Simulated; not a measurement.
Timings for C4H6B2S: HF and r²SCAN

C4H6B2S (SMILES BB1C=CC=C1S) has 13 atoms, and is taken here as neutral and with spin multiplicity 1. A run at the r²SCAN-D4/def2-SVP level (132 basis functions) needed 6.6 s, on 2 threads of an AMD EPYC (Zen 3). Every run below took under ten seconds.

Neighbour distances include: C–S 1.76 Å, C–C 1.34 to 1.47 Å, B–C 1.57 to 1.61 Å, B–B 1.61 Å. Single points, computed with an electronic-structure code. Each one ran with 2 threads of an AMD EPYC (Zen 3).

Method     Basis                     Energy (hartree)  HOMO–LUMO gap (eV)  Wall time  Notes
r²SCAN-D4  def2-SVP (132 functions)  −603.39574        1.46                6.6 s      no search from other starts
HF         STO-3G (45 functions)     −594.93460        –                   1.3 s

No cost ratio is given, since the runs differ in settings.

The r²SCAN-D4/def2-SVP run was launched with:
    dft run input.yaml --threads 2 --pin off --max-ram 5220MiB --events-out events.jsonl --progress --plain --runs-dir runs

Times are wall-clock times, each measured once on a host shared with other jobs, which makes it rough. The times of the program are those of a development build of December 2026. Unless noted, its times include a search for a lower state from other starts. Results belong to these settings; their convergence is not shown here.
